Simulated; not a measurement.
C5H10F: results and run times by method

C5H10F (SMILES CCC[C+](C)F) has 16 atoms, and is taken here with a charge of +1 and with spin multiplicity 1. A run at the CCSD(T)/def2-SVP level (134 basis functions) needed 31 s, on 2 threads of an Intel Xeon at 2.7 GHz. Every run below took under a minute.

Neighbour distances: C–F 1.29 Å, C–C 1.44 to 1.61 Å, C–H 1.11 to 1.12 Å. Single points, computed with an electronic-structure code. Each run used 2 threads of an Intel Xeon at 2.7 GHz.

Method   Basis                       Energy (hartree)  Correlation energy (hartree)  Wall time  Notes
MP2      def2-TZVPP (326 functions)  −295.51850        −1.08199                      12 s       6 frozen orbitals
CCSD(T)  def2-SVP (134 functions)    −295.06318        −0.96811                      31 s       6 frozen orbitals

No ratio is drawn from the two times, since the runs differ in settings.

Another geometry was used too. Neighbour distances: C–F 1.30 Å, C–C 1.43 to 1.59 Å, C–H 1.09 to 1.10 Å. Single point, computed with an electronic-structure code. Settings: def2-SVP (134 functions); no search from other starts. r²SCAN-D4 took 2.2 s on 2 threads of an Intel Xeon at 2.7 GHz. Result: energy −295.70481 hartree.

The CCSD(T)/def2-SVP run was launched with:
    dft run input.yaml --threads 2 --pin off --max-ram 4350MiB --events-out events.jsonl --progress --plain --runs-dir runs

Each time is the wall time of a single run on a host shared with other jobs, which makes it rough. The times of the program are those of a development build of December 2026. Unless noted, its times include a search for a lower state from other starts. Results belong to these settings; their convergence is not shown here.
